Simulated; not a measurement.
How long does HSE06 take for C16?

The system is a slab of composition C16. A run at the HSE06 level (16 atoms, 4×8×1 k mesh) took 55 s, on 4 threads of an AMD EPYC 9R45 (Zen 5).

Cell: 16 atoms, edges of 5.051, 2.526 and 20.850 Å, angles of 90°. Single points, computed with an electronic-structure code. Settings: plane waves to 420 eV with PAW (an earlier set); no spin polarisation. Each run used 4 threads of an AMD EPYC 9R45 (Zen 5).

Method  k mesh  Gap (eV)  Wall time  Notes
PBE     8×16×1  1.23      10 s       also forces and fields on a grid
HSE06   4×8×1   2.31      55 s

No ratio is drawn from the two times, since the runs differ in settings.

Another structure of this composition, at the start: 16 atoms, edges of 5.032, 2.516 and 20.826 Å, angles of 90°. Relaxation of the atoms, computed with an electronic-structure code. Further output: fields on a grid. Settings: plane waves to 500 eV with PAW (an earlier set); an 8×14×1 k mesh; no spin polarisation; symmetry off. r²SCAN+rVV10 took 8.0 min on 4 threads of an Intel Xeon Platinum 8488C (Sapphire Rapids). Result: gap 1.36 eV.

The HSE06 run was launched with:
    dft run input.yaml --threads 4 --pin off --max-ram 10240MiB --backend cpu --events-out ev --progress --plain --runs-dir out

Each time is the wall time of a single run on a shared host, where other jobs can slow it. The program was a development build of December 2026, and later builds may differ in speed. Gaps lie between the cell's highest filled and lowest empty level on the k mesh. Results belong to these settings; their convergence is not shown here.
